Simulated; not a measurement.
# How long does r²SCAN take for Ba3Al2Si2?

The system is a crystal of composition Ba3Al2Si2. A run at the r²SCAN level (7 atoms, 8×8×4 k mesh) finished in 40 s, on 1 thread of an Intel Xeon 6975P-C (Granite Rapids).

Starting cell: 7 atoms, space group C2/m, edges of 5.409, 5.409 and 7.486 Å, angles of 100.1°, 100.1° and 120.4°, 25.25 Å³ per atom. Relaxation of cell and atoms, run with an electronic-structure code. Settings: plane waves to 420 eV with PAW; a 4×4×3 k mesh; no spin polarisation. PBE took 67 s on 1 thread of an Intel Xeon 6975P-C (Granite Rapids). Result: relaxed volume 35.12 Å³/atom, no gap.

Another cell: 7 atoms, space group C2/m, edges of 7.146, 7.146 and 8.092 Å, angles of 90.9°, 90.9° and 33.7°, 32.74 Å³ per atom. Single point with forces and stress, computed with an electronic-structure code. Settings: plane waves to 500 eV with PAW; an 8×8×4 k mesh; no spin polarisation. r²SCAN took 40 s on 1 thread of an Intel Xeon 6975P-C (Granite Rapids). Result: no gap, pressure 0.0 GPa, largest force 0.203 eV/Å.

The r²SCAN run was launched with `dft run input.yaml --threads 1 --pin off --max-ram 2560MiB --backend cpu --events-out ev --progress --plain --runs-dir out`.

Times are wall-clock times, each measured once on a shared host, where other jobs can slow it. The times of the program are those of a development build of December 2026. The results hold for the settings shown, and need not be converged.
